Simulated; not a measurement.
# C3H2LiN at 2 levels of theory: results, times and hardware

C3H2LiN has 7 atoms, and is taken here as neutral and with spin multiplicity 1. A run at the r²SCAN-D4/def2-SVP level (75 basis functions) finished in 3.0 s, on 1 thread of an Arm Neoverse N1. Every run below took under ten seconds.

Neighbour distances: C–N 1.16 Å, C–C 1.33 to 1.40 Å, Li–C 1.95 to 2.16 Å, C–H 1.08 to 1.09 Å. Single points, run with an electronic-structure code. Each run used 1 thread of an Arm Neoverse N1.

| Method | Basis | Energy (hartree) | Wall time | Notes |
| --- | --- | --- | --- | --- |
| r²SCAN-D4 | def2-SVP (75 functions) | −177.50243 | 3.0 s | no search from other starts |
| HF | STO-3G (27 functions) | −174.35461 | 0.22 s |  |

No cost ratio is given, since the runs differ in settings.

The r²SCAN-D4/def2-SVP run was launched with `dft run input.yaml --threads 1 --pin off --max-ram 2610MiB --events-out events.jsonl --progress --plain --runs-dir runs`.

Times are wall-clock times, each measured once on a shared host, where other jobs can slow it. The program was a development build of December 2026, and later builds may differ in speed. Unless noted, its times include a search for a lower state from other starts. Results belong to these settings; their convergence is not shown here.
